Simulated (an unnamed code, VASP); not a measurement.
# CsBe at 2 levels of theory: results, times and hardware

The system is a crystal of composition CsBe. A run at the r²SCAN level (2 atoms, 9×9×9 k mesh) took 42 s in VASP, with 1 MPI rank on an Intel Xeon.

Starting cell: 2 atoms, space group Pm-3m, edges of 3.791 Å, angles of 90°, 27.23 Å³ per atom. Relaxation of cell and atoms, computed with the unnamed code. Settings: plane waves to 420 eV with PAW; a 4×4×4 k mesh; no spin polarisation; PBE. Result: relaxed volume 42.93 Å³/atom, no gap.

Another cell: 2 atoms, space group Pm-3m, edges of 3.803 Å, angles of 90°, 27.50 Å³ per atom. Single point, computed with VASP 6.6.1. Settings: plane waves to 660 eV with PAW (Be, Cs_sv); a 9×9×9 k mesh; no spin polarisation. r²SCAN took 42 s with 1 MPI rank on an Intel Xeon. Result: no gap, pressure 7.7 GPa.

The time of r²SCAN includes a first step with PBE, which took 11 s.

Each step of the r²SCAN run was launched with `mpirun -np 1 vasp_std > vasp.out`.

Times are wall-clock times, each measured once on a host shared with other jobs, which makes it rough. The results hold for the settings shown, and need not be converged.
